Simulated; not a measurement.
# CH6FGaSi2 at 8 levels of theory: results, times and hardware

CH6FGaSi2 (SMILES F[SiH]1[GaH][CH]1[SiH3]) has 11 atoms, and is taken here as neutral and with spin multiplicity 1. A run at the CCSD(T)/def2-TZVPP level (278 basis functions) needed 3.3 min, on 4 threads of an AMD EPYC 7R13 (Zen 3). Every run below took under five minutes.

Neighbour distances include: Ga–Si 2.29 Å, Ga–C 2.08 Å, Si–F 1.60 Å, Si–C 1.85 Å. Single points, run with an electronic-structure code. Each run used 4 threads of an AMD EPYC 7R13 (Zen 3).

| Method | Basis | Energy (hartree) | Correlation energy (hartree) | HOMO–LUMO gap (eV) | Dipole (D) | Wall time | Notes |
| --- | --- | --- | --- | --- | --- | --- | --- |
| PBE-D4 | def2-TZVPP (278 functions) | −2644.75126 | – | 2.27 | 1.71 | 2.5 s | also forces |
| r²SCAN-D4 | def2-TZVPP (278 functions) | −2645.36327 | – | 2.65 | 1.74 | 4.9 s | also forces |
| PBE0-D4 | def2-TZVPP (278 functions) | −2644.85341 | – | 4.00 | – | 3.8 s |  |
| ωB97M-V | def2-TZVPP (278 functions) | −2645.28904 | – | 7.73 | 1.90 | 13 s | also forces |
| ωB97X-V | def2-TZVPP (278 functions) | −2645.17338 | – | 8.06 | – | 8.5 s |  |
| B2PLYP | def2-TZVPP (278 functions) | −2644.78853 | – | – | – | 6.5 s | 21 frozen orbitals |
| MP2 | def2-QZVPP (523 functions) | −2643.25827 | −1.19090 | – | – | 26 s | 21 frozen orbitals |
| CCSD(T) | def2-TZVPP (278 functions) | −2642.96748 | −0.96486 | – | – | 3.3 min | 21 frozen orbitals |

At the same numerical settings on the same kind of machine, r²SCAN-D4/def2-TZVPP took about 2.0 times as long as PBE-D4/def2-TZVPP, and ωB97M-V/def2-TZVPP about 5.3 times. No ratio to PBE-D4/def2-TZVPP is drawn for the other higher levels, since the runs differ in settings.

The CCSD(T)/def2-TZVPP run was launched with `dft run in.yaml --threads 4 --pin off --events-out ev --progress --plain --max-ram 10444MiB`.

Each time is the wall time of a single run on a host shared with other jobs, which makes it rough. The times of the program are those of a development build of December 2026. Unless noted, its times include a search for a lower state from other starts. Results belong to these settings; their convergence is not shown here.
